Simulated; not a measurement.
# How long does CCSD(T) take for CH4ClFOSSi?

CH4ClFOSSi (SMILES O[Si](F)(Cl)CS) has 10 atoms, and is taken here as neutral and with spin multiplicity 1. A run at the CCSD(T)/def2-TZVPP level (275 basis functions) needed 3.6 min, on 4 threads of an Intel Xeon Platinum 8259CL (Cascade Lake). Every run below took under five minutes.

Neighbour distances include: Si–Cl 2.04 Å, Si–F 1.59 Å, Si–O 1.62 Å, C–S 1.81 Å. Single points, run with an electronic-structure code. Hardware for each run: 4 threads of an Intel Xeon Platinum 8259CL (Cascade Lake).

| Method | Basis | Energy (hartree) | Correlation energy (hartree) | HOMO–LUMO gap (eV) | Dipole (D) | Wall time | Notes |
| --- | --- | --- | --- | --- | --- | --- | --- |
| PBE-D4 | def2-TZVPP (275 functions) | −1363.06087 | – | 4.93 | 1.20 | 3.3 s | also forces |
| r²SCAN-D4 | def2-TZVPP (275 functions) | −1363.61218 | – | 5.58 | 1.26 | 6.0 s | also forces |
| B3LYP-D4 | def2-TZVPP (275 functions) | −1363.85850 | – | 6.58 | 1.18 | 8.0 s | also forces |
| PBE0-D4 | def2-TZVPP (275 functions) | −1363.16482 | – | 7.13 | – | 5.5 s |  |
| ωB97X-V | def2-TZVPP (275 functions) | −1363.54715 | – | 11.55 | – | 11 s |  |
| B2PLYP | def2-TZVPP (275 functions) | −1363.27971 | – | – | – | 8.0 s | 18 frozen orbitals |
| MP2 | def2-QZVPP (501 functions) | −1362.07726 | −1.24120 | – | – | 31 s | 18 frozen orbitals |
| CCSD(T) | def2-TZVPP (275 functions) | −1362.02567 | −1.23332 | – | – | 3.6 min | 18 frozen orbitals |

On like hardware and at like settings, r²SCAN-D4/def2-TZVPP took about 1.8 times as long as PBE-D4/def2-TZVPP, and B3LYP-D4/def2-TZVPP about 2.4 times. No ratio to PBE-D4/def2-TZVPP is drawn for the other higher levels, since the runs differ in settings.

The CCSD(T)/def2-TZVPP run was launched with `dft run in.yaml --threads 4 --pin off --events-out ev --progress --plain --max-ram 10444MiB`.

Each time is the wall time of a single run on a host shared with other jobs, which makes it rough. The times of the program are those of a development build of December 2026. Unless noted, its times include a search for a lower state from other starts. Results belong to these settings; their convergence is not shown here.
